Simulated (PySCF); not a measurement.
# What revPBE and PBE0 cost for C6H5FSSi

C6H5FSSi (SMILES C#C[SiH](F)c1cccs1) has 14 atoms, and is taken here as neutral and with spin multiplicity 1. An NMR calculation at the PBE0/pcSseg-1 level (192 basis functions) took 17 s in PySCF, on 1 thread of an AMD EPYC 9B45 (Zen 5). Every run below took under a minute.

Neighbour distances include: Si–F 1.61 Å, C–S 1.72 to 1.74 Å, Si–C 1.85 to 1.87 Å, C–C 1.20 to 1.41 Å. NMR calculations, computed with PySCF 2.14.0 (with in-house routines). Settings: density fitting. Each run used 1 thread of an AMD EPYC 9B45 (Zen 5).
- revPBE (IGLO-II, 254 functions): 29 s; mean C shielding 66.4 ppm, mean H shielding 26.09 ppm, HOMO–LUMO gap 4.37 eV
- PBE0 (pcSseg-1, 192 functions; also field gradients): 17 s; mean C shielding 62.2 ppm, mean H shielding 25.60 ppm, HOMO–LUMO gap 6.22 eV

No cost ratio is given, since the runs differ in settings.

Times are wall-clock times, each measured once on a shared host, where other jobs can slow it. Results belong to these settings; their convergence is not shown here.
